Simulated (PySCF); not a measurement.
# CH15NSi5: results and run times by method

CH15NSi5 (SMILES [SiH3]N([SiH3])C([SiH3])([SiH3])[SiH3]) has 22 atoms, and is taken here as neutral and with spin multiplicity 1. An NMR calculation at the PBE0/pcSseg-1 level (229 basis functions) finished in 98 s in PySCF, on 1 thread of an Arm Neoverse N1. Every run below took under five minutes.

Neighbour distances: Si–N 1.76 Å, Si–C 1.91 to 1.92 Å, C–N 1.50 Å, Si–H 1.49 to 1.50 Å. NMR calculations, computed with PySCF 2.14.0 (with in-house routines). Settings: pcSseg-1 (229 functions); density fitting. Hardware for each run: 1 thread of an Arm Neoverse N1.

| Method | Mean C shielding (ppm) | Mean H shielding (ppm) | HOMO–LUMO gap (eV) | Wall time | Notes |
| --- | --- | --- | --- | --- | --- |
| PBE0 | 166.8 | 26.70 | 6.23 | 98 s | continuum solvent, tetrahydrofuran |
| ωB97X-D | 169.5 | 26.89 | 9.80 | 2.2 min |  |

No ratio is drawn from the two times, since the runs differ in settings.

Each time is the wall time of a single run on a host shared with other jobs, which makes it rough. Results belong to these settings; their convergence is not shown here.
